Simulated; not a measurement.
# Timings for C5H8BClSi: r²SCAN, CCSD(T) and more

C5H8BClSi (SMILES ClCC1=CB[SiH2]C=C1) has 16 atoms, and is taken here as neutral and with spin multiplicity 1. A run at the CCSD(T)/def2-SVP level (160 basis functions) needed 50 s, on 4 threads of an Arm Neoverse V1. Every run below took under a minute.

Neighbour distances include: C–Cl 1.81 Å, Si–C 1.89 Å, B–Si 2.01 Å, C–C 1.36 to 1.51 Å. Single points, computed with an electronic-structure code. Hardware for each run: 4 threads of an Arm Neoverse V1.

| Method | Basis | Energy (hartree) | Correlation energy (hartree) | Wall time | Notes |
| --- | --- | --- | --- | --- | --- |
| MP2 | def2-TZVPP (382 functions) | −968.36498 | −1.20356 | 18 s | 16 frozen orbitals |
| CCSD(T) | def2-SVP (160 functions) | −967.75442 | −1.08947 | 50 s | 16 frozen orbitals |

No ratio is drawn from the two times, since the runs differ in settings.

Another geometry was used too. Neighbour distances include: C–Cl 1.80 Å, Si–C 1.89 Å, B–Si 1.95 Å, C–C 1.34 to 1.50 Å. Single point, run with an electronic-structure code. Settings: def2-SVP (160 functions); no search from other starts. r²SCAN-D4 took 2.6 s on 4 threads of an Arm Neoverse V1. Result: energy −969.24789 hartree.

The CCSD(T)/def2-SVP run was launched with `dft run input.yaml --threads 4 --pin off --max-ram 7830MiB --events-out events.jsonl --progress --plain --runs-dir runs`.

Each time is the wall time of a single run on a shared host, where other jobs can slow it. The times of the program are those of a development build of December 2026. Unless noted, its times include a search for a lower state from other starts. Results belong to these settings; their convergence is not shown here.
